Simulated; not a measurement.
# How long does HSE06 take for GaP?

The system is a periodic cell of composition GaP. A run at the HSE06 level (128 atoms, 1×1×1 k mesh) finished in 2.6 min, on one NVIDIA GB300 GPU and 8 threads of an Arm Neoverse V2. Every run below took under five minutes.

Cell: 128 atoms, space group F-43m, edges of 15.382 Å, angles of 60°, 20.11 Å³ per atom. Single points with forces, populations and analysis of states, run with an electronic-structure code. Settings: no spin polarisation.
- PBE (plane waves to 420 eV with PAW; 1×1×1 shifted mesh; symmetry off): 96 s on one NVIDIA H100 GPU and 2 threads of an AMD EPYC 7R13 (Zen 3); gap 1.77 eV, largest force 0.006 eV/Å
- r²SCAN (plane waves to 500 eV with PAW; 1×1×1 mesh): 14 s on one NVIDIA GB300 GPU and 8 threads of an Arm Neoverse V2; gap 1.87 eV, largest force 0.000 eV/Å
- HSE06 (plane waves to 420 eV with PAW; 1×1×1 mesh): 2.6 min on one NVIDIA GB300 GPU and 8 threads of an Arm Neoverse V2; gap 2.29 eV, largest force 0.000 eV/Å

No ratio to PBE is drawn for r²SCAN or HSE06, since the runs differ in hardware and settings.

Each time is the wall time of a single run on a host shared with other jobs, which makes it rough. Other jobs may have used the GPU too. The times of the program are those of a development build of December 2026. Gaps are read on the k mesh, which can miss the band edges. The results hold for the settings shown, and need not be converged.
